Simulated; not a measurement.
# What PBE and CCSD(T) cost for MgGeH3Cl

MgGeH3Cl has 6 atoms, and is taken here as neutral and with spin multiplicity 1. A run at the CCSD(T)/def2-TZVPP level (164 basis functions) finished in 39 s, on 2 threads of an Intel Xeon Platinum 8259CL (Cascade Lake).

Neighbour distances: Ge–Cl 2.16 Å, Ge–H 1.53 Å. No bond of normal length joins GeH3Cl and Mg, which come within 3.65 Å. Single points, run with an electronic-structure code. Settings: def2-TZVPP (164 functions). Each one ran with 2 threads of an Intel Xeon Platinum 8259CL (Cascade Lake).

| Method | Energy (hartree) | Correlation energy (hartree) | HOMO–LUMO gap (eV) | Wall time | Notes |
| --- | --- | --- | --- | --- | --- |
| PBE-D4 | −2738.48673 | – | – | 1.9 s |  |
| r²SCAN-D4 | −2739.04387 | – | – | 3.5 s |  |
| B3LYP-D4 | −2739.21560 | – | – | 2.8 s |  |
| PBE0-D4 | −2738.59962 | – | 4.33 | 3.5 s |  |
| ωB97M-V | −2738.95991 | – | – | 8.5 s |  |
| CCSD(T) | −2736.97163 | −0.70459 | – | 39 s | 15 frozen orbitals |

With matching settings and hardware, r²SCAN-D4 took about 1.8 times as long as PBE-D4, ωB97M-V about 4.5 times and CCSD(T) about 20 times.

The CCSD(T) run was launched with `dft run in.yaml --threads 2 --pin off --events-out ev --progress --plain --max-ram 4352MiB`.

Each time is the wall time of a single run on a shared host, where other jobs can slow it. The times of the program are those of a development build of December 2026. Unless noted, its times include a search for a lower state from other starts. Results belong to these settings; their convergence is not shown here.
